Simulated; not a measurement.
# How long does r²SCAN take for Li2MoF6?

The system is a crystal of composition Li2MoF6. A relaxation of cell and atoms at the r²SCAN level (18 atoms, 6×6×4 k mesh) finished in 76 s, on 6 threads of an Intel Xeon Platinum 8488C (Sapphire Rapids). Every run below took under five minutes.

Starting cell: 18 atoms, space group P4_22_12, edges of 4.686, 4.686 and 9.191 Å, angles of 90°, 11.21 Å³ per atom. Relaxations of cell and atoms, run with an electronic-structure code.

| Method | Basis | k mesh | Relaxed volume (Å³/atom) | Gap (eV) | Net moment (μB) | Wall time | Hardware | Notes |
| --- | --- | --- | --- | --- | --- | --- | --- | --- |
| PBE | PAW, 420 eV | 4×4×2 | 11.62 | none | 4.00 | 74 s | 4 threads, Arm Neoverse V1 | spin-polarised; also populations |
| r²SCAN | PAW (an earlier set), 500 eV | 6×6×4 | 11.00 | none | – | 76 s | 6 threads, Intel Xeon Platinum 8488C (Sapphire Rapids) | no spin polarisation |

No ratio is drawn from the two times, since the runs differ in hardware and settings.

The r²SCAN run was launched with `dft run input.yaml --threads 6 --pin off --max-ram 14336MiB --backend cpu --events-out ev --progress --plain --runs-dir out`.

Times are wall-clock times, each measured once on a shared host, where other jobs can slow it. The times of the program are those of a development build of December 2026. With spin, its times can include a search for a lower state. Results belong to these settings; their convergence is not shown here.
